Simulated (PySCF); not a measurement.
Timings for C6H5ClO: KT3 and PBE0

C6H5ClO (SMILES OC=C1C=CC(Cl)=C1) has 13 atoms, and is taken here as neutral and with spin multiplicity 1. A run at the PBE0/def2-SVP level (141 basis functions) needed 6.5 s in PySCF, on 1 thread of an Arm Neoverse V2.

Neighbour distances include: C–Cl 1.71 Å, C–O 1.33 Å, C–C 1.35 to 1.46 Å, O–H 0.97 Å. Single point, run with PySCF 2.14.0 (with in-house routines). Settings: def2-SVP (141 functions); density fitting; continuum solvent, benzene. PBE0 took 6.5 s on 1 thread of an Arm Neoverse V2. Result: energy −766.15679 hartree, HOMO–LUMO gap 4.60 eV, dipole 3.27 D.

The geometry is the same as above. NMR calculation, run with PySCF 2.14.0 (with in-house routines). Settings: pcSseg-1 (168 functions); density fitting; continuum solvent, benzene. KT3 took 13 s on 1 thread of an Arm Neoverse V2. Result: mean C shielding 62.3 ppm, mean H shielding 25.30 ppm, HOMO–LUMO gap 2.80 eV.

Each time is the wall time of a single run on a host shared with other jobs, which makes it rough. The results hold for the settings shown, and need not be converged.
